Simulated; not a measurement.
What PBE and RPA@PBE cost for W2S4

W2S4 has 6 atoms, and is taken here with a charge of −1 and with spin multiplicity 2. A run at the RPA@PBE/def2-TZVPD level (270 basis functions) finished in 23 s, on 4 threads of an Arm Neoverse V1, building on an earlier run. Every run below took under five minutes.

Neighbour distances: W–W 2.25 Å, W–S 2.31 to 2.50 Å, S–S 2.13 Å. Single points, run with an electronic-structure code. Settings: def2-TZVPD (270 functions); unrestricted; no search from other starts; core potential; started from an earlier run. Hardware for each run: 4 threads of an Arm Neoverse V1.

Method      Energy (hartree)  Correlation energy (hartree)  Wall time  Notes
PBE-D4      −1726.69729       –                             13 s       also forces
r²SCAN-D4   −1727.22583       –                             31 s
BHLYP-D4    −1726.94170       –                             98 s
PBE0-D4     −1726.68113       –                             35 s
r²SCAN0-D4  −1727.06597       –                             2.1 min
MP2         −1724.56088       −1.44138                      19 s       20 frozen orbitals
RPA@PBE     −1725.19281       −2.24636                      23 s       20 frozen orbitals

No ratio to PBE-D4 is drawn for the higher levels, since the runs differ in settings. ⟨S²⟩ of the unrestricted determinant reaches 2.58, against 0.75 for a pure spin state.

The RPA@PBE run was launched with:
    dft run in.yaml --threads 4 --pin off --events-out ev --progress --plain --max-ram 4787MiB

Each time is the wall time of a single run on a host shared with other jobs, which makes it rough. The times of the program are those of a development build of December 2026. The results hold for the settings shown, and need not be converged.
